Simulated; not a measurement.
# How long does CCSDT(Q) take for Be2H?

Be2H has 3 atoms, and is taken here with a charge of −1 and with spin multiplicity 3, which need not be its ground state. A run at the CCSDT(Q)/aug-cc-pVDZ level (55 basis functions) finished in 44 s, on 1 thread of an Arm Neoverse V1. Every run below took under a minute.

Neighbour distances: Be–Be 2.15 Å, Be–H 1.35 Å. Single points, computed with an electronic-structure code. Each run used 1 thread of an Arm Neoverse V1.

| Method | Basis | Energy (hartree) | Correlation energy (hartree) | Wall time | Notes |
| --- | --- | --- | --- | --- | --- |
| PBE | aug-cc-pVDZ (55 functions) | −29.92351 | – | 9.0 s | unrestricted |
| r²SCAN | aug-cc-pVDZ (55 functions) | −29.97112 | – | 18 s | unrestricted; also forces |
| HF | aug-cc-pVDZ (55 functions) | −29.76419 | – | 0.76 s | unrestricted |
| B3LYP | aug-cc-pVDZ (55 functions) | −30.00777 | – | 9.5 s | unrestricted |
| r²SCAN0 | aug-cc-pVDZ (55 functions) | −29.97129 | – | 18 s | unrestricted |
| ωB97X-V | aug-cc-pVDZ (55 functions) | −29.97660 | – | 24 s | unrestricted |
| B2PLYP | aug-cc-pVDZ (55 functions) | −29.94343 | – | 14 s | 2 frozen orbitals; unrestricted |
| MP2 | pcseg-2 (44 functions) | −29.82362 | −0.06898 | 0.51 s | 2 frozen orbitals; unrestricted; also forces |
| RPA@PBE | aug-cc-pVDZ (55 functions) | −29.94348 | −0.18903 | 14 s | 2 frozen orbitals; unrestricted |
| CCSD(T) | aug-cc-pVDZ (55 functions) | −29.86470 | −0.10051 | 16 s | 2 frozen orbitals; unrestricted; also forces |
| CCSDT | 6-31++G** (44 functions) | −29.85076 | −0.09210 | 16 s | 2 frozen orbitals; restricted open-shell |
| CCSDT(Q) | aug-cc-pVDZ (55 functions) | −29.86624 | −0.10205 | 44 s | 2 frozen orbitals; unrestricted |
| full CI | 6-31G (20 functions) | −29.78966 | – | 4.8 s | 2 frozen orbitals; restricted open-shell; also forces |

No ratio to PBE/aug-cc-pVDZ is drawn for the higher levels, because of different settings or searches for a lower state. The highest filled level lies above zero in at least one run, where the extra charge is then held only by the finite basis. CCSDT(Q)/aug-cc-pVDZ lies 1.54 millihartree below CCSD(T)/aug-cc-pVDZ. The T1 diagnostic reaches 0.047, so coupled cluster is less dependable here than usual.

The CCSDT(Q)/aug-cc-pVDZ run was launched with `dft run in.yaml --threads 1 --pin off --events-out ev --progress --plain --max-ram 2393MiB`.

Times are wall-clock times, each measured once on a shared host, where other jobs can slow it. The times of the program are those of a development build of December 2026. Unless noted, its times include a search for a lower state from other starts. The results hold for the settings shown, and need not be converged.
